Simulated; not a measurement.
# Timings for AlSiPH6: HF and r²SCAN

AlSiPH6 has 9 atoms, and is taken here with a charge of +1 and with spin multiplicity 2. A run at the r²SCAN-D4/def2-SVP level (84 basis functions) finished in 4.2 s, on 2 threads of an Intel Xeon Platinum 8259CL (Cascade Lake). Every run below took under ten seconds.

Neighbour distances include: Al–P 2.47 Å, Al–Si 2.49 Å, P–H 1.38 to 1.39 Å, Si–H 1.49 Å. Single points, run with an electronic-structure code. Settings: unrestricted. Each run used 2 threads of an Intel Xeon Platinum 8259CL (Cascade Lake).
- r²SCAN-D4 (def2-SVP, 84 functions; no search from other starts): 4.2 s; energy −876.14337 hartree
- HF (STO-3G, 33 functions): 0.63 s; energy −864.78615 hartree

No ratio is drawn from the two times, since the runs differ in settings.

The r²SCAN-D4/def2-SVP run was launched with `dft run input.yaml --threads 2 --pin off --max-ram 4350MiB --events-out events.jsonl --progress --plain --runs-dir runs`.

Each time is the wall time of a single run on a shared host, where other jobs can slow it. The program was a development build of December 2026, and later builds may differ in speed. Unless noted, its times include a search for a lower state from other starts. The results hold for the settings shown, and need not be converged.
